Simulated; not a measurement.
# What PBE and PBE0 cost for GeCl3F

GeCl3F has 5 atoms, and is taken here with a charge of +1 and with spin multiplicity 2. A run at the PBE0-D4/def2-TZVP level (190 basis functions) needed 14 s, on 2 threads of an Intel Xeon at 2.7 GHz, building on an earlier run. Every run below took under five minutes.

Neighbour distances: Ge–Cl 2.12 Å, Ge–F 1.72 Å. Single points, run with an electronic-structure code. Settings: def2-TZVP (190 functions); unrestricted; no search from other starts; started from an earlier run. Hardware for each run: 2 threads of an Intel Xeon at 2.7 GHz.

| Method | Energy (hartree) | Wall time |
| --- | --- | --- |
| BLYP-D4 | −3557.35432 | 5.5 s |
| PBE-D4 | −3556.33141 | 5.5 s |
| B97M-V | −3556.50030 | 15 s |
| r²SCAN-D4 | −3557.14887 | 22 s |
| LC-ωPBE | −3556.53517 | 19 s |
| PBE0-D4 | −3556.46961 | 14 s |
| ωB97M-V | −3557.05703 | 66 s |

No ratio to PBE-D4 is drawn for the higher levels, because of a start from an earlier run.

The PBE0-D4 run was launched with `dft run in.yaml --threads 2 --pin off --events-out ev --progress --plain --max-ram 4352MiB`.

Times are wall-clock times, each measured once on a host shared with other jobs, which makes it rough. The program was a development build of December 2026, and later builds may differ in speed. Results belong to these settings; their convergence is not shown here.
